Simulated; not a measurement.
# Timings for CH7AlOSi: PBE, CCSD(T) and more

CH7AlOSi has 11 atoms, and is taken here as neutral and with spin multiplicity 1. A run at the CCSD(T)/def2-TZVPP level (244 basis functions) took 72 s, on 4 threads of an Arm Neoverse V1. Every run below took under five minutes.

Neighbour distances include: Al–Si 2.46 Å, Al–O 1.70 Å, Al–C 1.94 Å, Si–H 1.49 Å. The geometry need not be a minimum. Single points, run with an electronic-structure code. Each run used 4 threads of an Arm Neoverse V1.

| Method | Basis | Energy (hartree) | Correlation energy (hartree) | HOMO–LUMO gap (eV) | Wall time | Notes |
| --- | --- | --- | --- | --- | --- | --- |
| LDA | def2-TZVPP (244 functions) | −646.41710 | – | – | 1.1 s |  |
| PBE-D4 | def2-TZVPP (244 functions) | −649.16254 | – | – | 1.6 s |  |
| B97M-V | def2-TZVPP (244 functions) | −649.43510 | – | – | 7.5 s |  |
| r²SCAN-D4 | def2-TZVPP (244 functions) | −649.47351 | – | – | 3.3 s |  |
| HF | STO-3G (35 functions) | −639.99067 | – | – | 0.10 s |  |
| B3LYP-D4 | def2-TZVPP (244 functions) | −649.65485 | – | – | 2.0 s |  |
| PBE0-D4 | def2-TZVPP (244 functions) | −649.22412 | – | 6.24 | 2.3 s |  |
| ωB97M-V | def2-TZVPP (244 functions) | −649.49082 | – | – | 7.0 s |  |
| PBE-QIDH | def2-TZVPP (244 functions) | −649.02996 | – | – | 4.2 s | 12 frozen orbitals |
| MP2 | def2-QZVPP (464 functions) | −648.48386 | −0.67576 | – | 16 s | 12 frozen orbitals |
| RPA@PBE | def2-TZVPP (244 functions) | −648.82739 | −1.09270 | – | 4.9 s | 12 frozen orbitals |
| CCSD(T) | def2-TZVPP (244 functions) | −648.48731 | −0.70107 | – | 72 s | 12 frozen orbitals |

At the same numerical settings on the same kind of machine, PBE-QIDH/def2-TZVPP took about 2.6 times as long as PBE-D4/def2-TZVPP, RPA@PBE/def2-TZVPP about 3.0 times and CCSD(T)/def2-TZVPP about 43 times. No ratio to PBE-D4/def2-TZVPP is drawn for MP2/def2-QZVPP, since the runs differ in settings.

The CCSD(T)/def2-TZVPP run was launched with `dft run in.yaml --threads 4 --pin off --events-out ev --progress --plain --max-ram 9574MiB`.

Times are wall-clock times, each measured once on a shared host, where other jobs can slow it. The program was a development build of December 2026, and later builds may differ in speed. Unless noted, its times include a search for a lower state from other starts. Results belong to these settings; their convergence is not shown here.
